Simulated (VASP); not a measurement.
# Ti16SiN14 at 3 levels of theory: results, times and hardware

The system is a supercell of composition Ti16SiN14. A run at the r²SCAN level (31 atoms, 3×3×3 k mesh) finished in 1.7 h in VASP, with 1 MPI rank on an AMD EPYC (Zen 5).

Cell: 31 atoms, edges of 7.355 Å, angles of 109.5°, 9.88 Å³ per atom. Single points with forces and stress, run with VASP 6.6.1. Settings: a 3×3×3 k mesh; no spin polarisation. Each one ran with 1 MPI rank on an AMD EPYC (Zen 5).

| Method | Basis | Gap (eV) | Pressure (GPa) | Largest force (eV/Å) | Wall time |
| --- | --- | --- | --- | --- | --- |
| LDA | PAW (N, Si, Ti_sv), 520 eV | none | −2.0 | 0.318 | 30 min |
| PBE | PAW (N, Si, Ti_sv), 520 eV | none | 12.5 | 0.045 | 37 min |
| r²SCAN | PAW (N, Si, Ti_sv), 580 eV | none | 11.3 | 0.192 | 1.7 h |

No ratio to PBE is drawn for r²SCAN, since the runs differ in settings. The time of r²SCAN includes a first step with PBE, which took 36 min.

Each step of the r²SCAN run was launched with `mpirun -np 1 vasp_std > vasp.out`.

Each time is the wall time of a single run on a host shared with other jobs, which makes it rough. Results belong to these settings; their convergence is not shown here.
